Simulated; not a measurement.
# Timings for NbCl5: LDA, r²SCAN and more

The system is a periodic cell of composition NbCl5. A run at the r²SCAN level (36 atoms, 3×3×5 k mesh) needed 2.1 min, on 8 threads of an Arm Neoverse V1. Every run below took under five minutes.

Cell: 36 atoms, space group C2/m, edges of 12.799, 12.799 and 5.890 Å, angles of 90.5°, 90.5° and 88.5°, 26.79 Å³ per atom. Single points with forces, stress and field gradients, computed with an electronic-structure code. Settings: a 3×3×5 k mesh; no spin polarisation. Each run used 8 threads of an Arm Neoverse V1.

| Method | Basis | Gap (eV) | Pressure (GPa) | Largest force (eV/Å) | Wall time | Notes |
| --- | --- | --- | --- | --- | --- | --- |
| LDA | PAW (an earlier set), 420 eV | 2.14 | −1.5 | 0.123 | 79 s | also populations |
| PBEsol | PAW with unfrozen cores, 300 eV | 2.20 | 0.3 | 0.012 | 3.0 min |  |
| r²SCAN | PAW (an earlier set), 500 eV | 2.52 | 1.3 | 0.236 | 2.1 min | also populations |

No ratio to LDA is drawn for r²SCAN, since the runs differ in settings.

The r²SCAN run was launched with `dft run input.yaml --threads 8 --pin off --max-ram 20480MiB --backend cpu --events-out ev --progress --plain --runs-dir out`.

Each time is the wall time of a single run on a shared host, where other jobs can slow it. The times of the program are those of a development build of December 2026. Gaps are read on the k mesh, which can miss the band edges. The results hold for the settings shown, and need not be converged.
